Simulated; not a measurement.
# What PBE and CCSDT(Q) cost for BSiH3

BSiH3 has 5 atoms, and is taken here as neutral and with spin multiplicity 5, which need not be its ground state. A run at the CCSDT(Q)/cc-pVDZ level (47 basis functions) finished in 19 s, on 1 thread of an Arm Neoverse V2. Every run below took under a minute.

Neighbour distances: B–Si 1.94 Å, Si–H 1.50 Å, B–H 1.19 to 1.20 Å. Single points, run with an electronic-structure code. Settings: unrestricted. Each one ran with 1 thread of an Arm Neoverse V2.

| Method | Basis | Energy (hartree) | Correlation energy (hartree) | Dipole (D) | Wall time | Notes |
| --- | --- | --- | --- | --- | --- | --- |
| PBE | cc-pVDZ (47 functions) | −315.63813 | – | – | 2.6 s |  |
| r²SCAN | cc-pVDZ (47 functions) | −315.79543 | – | 1.38 | 3.9 s | also forces |
| HF | cc-pVDZ (47 functions) | −315.08765 | – | – | 0.39 s |  |
| B3LYP | cc-pVDZ (47 functions) | −315.85211 | – | – | 1.4 s |  |
| CAM-B3LYP | cc-pVDZ (47 functions) | −315.80302 | – | – | 1.7 s |  |
| r²SCAN0 | cc-pVDZ (47 functions) | −315.78994 | – | – | 3.0 s |  |
| B2PLYP | cc-pVDZ (47 functions) | −315.65882 | – | – | 1.6 s | 6 frozen orbitals |
| MP2 | STO-3G (17 functions) | −311.42368 | −0.04287 | – | 0.06 s | 6 frozen orbitals |
| RPA@PBE | cc-pVDZ (47 functions) | −315.38308 | −0.31805 | – | 3.7 s | 6 frozen orbitals |
| CCSD(T) | cc-pVDZ (47 functions) | −315.26942 | −0.18177 | – | 3.5 s | 6 frozen orbitals; also forces |
| CCSDT(Q) | cc-pVDZ (47 functions) | −315.27092 | −0.18327 | – | 19 s | 6 frozen orbitals |

No ratio to PBE/cc-pVDZ is drawn for the higher levels, because of different settings or searches for a lower state. CCSDT(Q)/cc-pVDZ lies 1.50 millihartree below CCSD(T)/cc-pVDZ.

The CCSDT(Q)/cc-pVDZ run was launched with `dft run in.yaml --threads 1 --pin off --events-out ev --progress --plain --max-ram 2393MiB`.

Times are wall-clock times, each measured once on a shared host, where other jobs can slow it. The program was a development build of December 2026, and later builds may differ in speed. Unless noted, its times include a search for a lower state from other starts. The results hold for the settings shown, and need not be converged.
